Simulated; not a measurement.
# How long does PBE0 take for C64H34?

C64H34 has 98 atoms, and is taken here with a charge of +1 and with spin multiplicity 2. A run at the PBE0-D4/def2-TZVP level (2188 basis functions) finished in 50 s, on one NVIDIA H100 GPU and 11 threads of an AMD EPYC 7R13 (Zen 3). Every run below took under five minutes.

Neighbour distances: C–C 1.23 to 1.43 Å, C–H 1.08 to 1.10 Å. Single points, run with an electronic-structure code. Settings: def2-TZVP (2188 functions); unrestricted; no search from other starts; density fitting. Each run used one NVIDIA H100 GPU and 11 threads of an AMD EPYC 7R13 (Zen 3).
- PBE-D4 (started from an earlier run): 23 s; energy −2456.52414 hartree
- PBE0-D4: 50 s; energy −2456.63392 hartree
- r²SCAN0-D4 (started from an earlier run): 90 s; energy −2457.79621 hartree

No ratio to PBE-D4 is drawn for PBE0-D4 or r²SCAN0-D4, because of different settings or a start from an earlier run.

The PBE0-D4 run was launched with `dft run in.yaml --threads 11 --pin off --events-out ev --progress --plain --max-ram 174080MiB --backend cuda --devices 0, --max-vram 75GiB`.

Each time is the wall time of a single run on a shared host, where other jobs can slow it. The times of the program are those of a development build of December 2026. The results hold for the settings shown, and need not be converged.
